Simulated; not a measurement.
What LDA and r²SCAN cost for TiC

The system is a periodic cell of composition TiC. A run at the r²SCAN level (32 atoms, 3×3×3 k mesh) took 4.6 s, on 8 threads of an Intel Xeon Platinum 8259CL (Cascade Lake). Every run below took under ten seconds.

Cell: 32 atoms, space group Fm-3m, edges of 7.504 Å, angles of 109.5°, 10.16 Å³ per atom. Single points with forces and stress, run with an electronic-structure code. Settings: a 3×3×3 k mesh; no spin polarisation. Each one ran with 8 threads of an Intel Xeon Platinum 8259CL (Cascade Lake).

Method  Basis                         Gap (eV)  Pressure (GPa)  Wall time
LDA     PAW (an earlier set), 420 eV  none      −12.8           2.7 s
PBEsol  PAW (an earlier set), 420 eV  none      −7.0            2.4 s
r²SCAN  PAW (an earlier set), 500 eV  none      −0.8            4.6 s

No ratio to LDA is drawn for r²SCAN, since the runs differ in settings.

The r²SCAN run was launched with:
    dft run input.yaml --threads 8 --pin off --max-ram 19783MiB --backend cpu --events-out ev --progress --plain --runs-dir out

Times are wall-clock times, each measured once on a shared host, where other jobs can slow it. The program was a development build of December 2026, and later builds may differ in speed. Results belong to these settings; their convergence is not shown here.
